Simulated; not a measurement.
# How long does CCSD(T) take for C4H6OSSi?

C4H6OSSi (SMILES O[SiH]1C=CC=C1S) has 13 atoms, and is taken here as neutral and with spin multiplicity 1. A run at the CCSD(T)/def2-SVP level (136 basis functions) finished in 63 s, on 2 threads of an Intel Xeon at 2.5 GHz (Skylake/Cascade Lake).

Neighbour distances include: C–S 1.74 Å, Si–O 1.67 Å, Si–C 1.86 to 1.90 Å, C–C 1.36 to 1.48 Å. Single points, computed with an electronic-structure code. Hardware for each run: 2 threads of an Intel Xeon at 2.5 GHz (Skylake/Cascade Lake).

| Method | Basis | Energy (hartree) | Correlation energy (hartree) | Wall time | Notes |
| --- | --- | --- | --- | --- | --- |
| MP2 | def2-TZVPP (323 functions) | −917.58345 | −1.16111 | 51 s | 15 frozen orbitals |
| CCSD(T) | def2-SVP (136 functions) | −916.93098 | −1.02275 | 63 s | 15 frozen orbitals |

No cost ratio is given, since the runs differ in settings.

Another geometry was used too. Neighbour distances include: C–S 1.75 Å, Si–O 1.63 Å, Si–C 1.88 to 1.91 Å, C–C 1.34 to 1.45 Å. Single point, run with an electronic-structure code. Settings: def2-SVP (136 functions); no search from other starts. r²SCAN-D4 took 7.9 s on 2 threads of an Intel Xeon at 2.5 GHz (Skylake/Cascade Lake). Result: energy −918.38168 hartree, HOMO–LUMO gap 2.63 eV.

The CCSD(T)/def2-SVP run was launched with `dft run input.yaml --threads 2 --pin off --max-ram 5220MiB --events-out events.jsonl --progress --plain --runs-dir runs`.

Times are wall-clock times, each measured once on a host shared with other jobs, which makes it rough. The program was a development build of December 2026, and later builds may differ in speed. Unless noted, its times include a search for a lower state from other starts. Results belong to these settings; their convergence is not shown here.
